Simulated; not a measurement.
# How long does CCSDT(Q) take for GaN2H?

GaN2H has 4 atoms, and is taken here as neutral and with spin multiplicity 5, which need not be its ground state. A run at the CCSDT(Q)/cc-pVDZ level (60 basis functions) took 2.1 min, on 1 thread of an Arm Neoverse V2. Every run below took under five minutes.

Neighbour distances: Ga–N 1.93 Å, N–N 1.22 Å, N–H 1.03 Å. Single points, run with an electronic-structure code. Settings: cc-pVDZ (60 functions); unrestricted. Each one ran with 1 thread of an Arm Neoverse V2.

| Method | Energy (hartree) | Correlation energy (hartree) | Dipole (D) | Wall time | Notes |
| --- | --- | --- | --- | --- | --- |
| PBE | −2034.30618 | – | – | 2.3 s |  |
| r²SCAN | −2034.65429 | – | 1.35 | 7.0 s | also forces |
| HF | −2032.53284 | – | – | 2.6 s |  |
| B3LYP | −2034.76000 | – | – | 3.5 s |  |
| BHLYP | −2034.62155 | – | – | 2.9 s |  |
| ωB97M-V | −2034.56901 | – | 1.08 | 14 s | also forces |
| B2PLYP | −2034.19496 | – | – | 4.0 s | 16 frozen orbitals |
| MP2 | −2032.87258 | −0.33974 | – | 2.8 s | 11 frozen orbitals |
| RPA@PBE | −2033.03795 | −0.54893 | – | 3.5 s | 16 frozen orbitals |
| CCSD(T) | −2032.89365 | −0.36081 | – | 16 s | 16 frozen orbitals; also forces |
| CCSDT(Q) | −2032.89647 | −0.36362 | – | 2.1 min | 16 frozen orbitals |

No ratio to PBE is drawn for the higher levels, because of different settings or searches for a lower state. CCSDT(Q) lies 2.82 millihartree below CCSD(T). The T1 diagnostic reaches 0.052, so coupled cluster is less dependable here than usual.

The CCSDT(Q) run was launched with `dft run in.yaml --threads 1 --pin off --events-out ev --progress --plain --max-ram 2393MiB`.

Each time is the wall time of a single run on a shared host, where other jobs can slow it. The program was a development build of December 2026, and later builds may differ in speed. Unless noted, its times include a search for a lower state from other starts. Results belong to these settings; their convergence is not shown here.
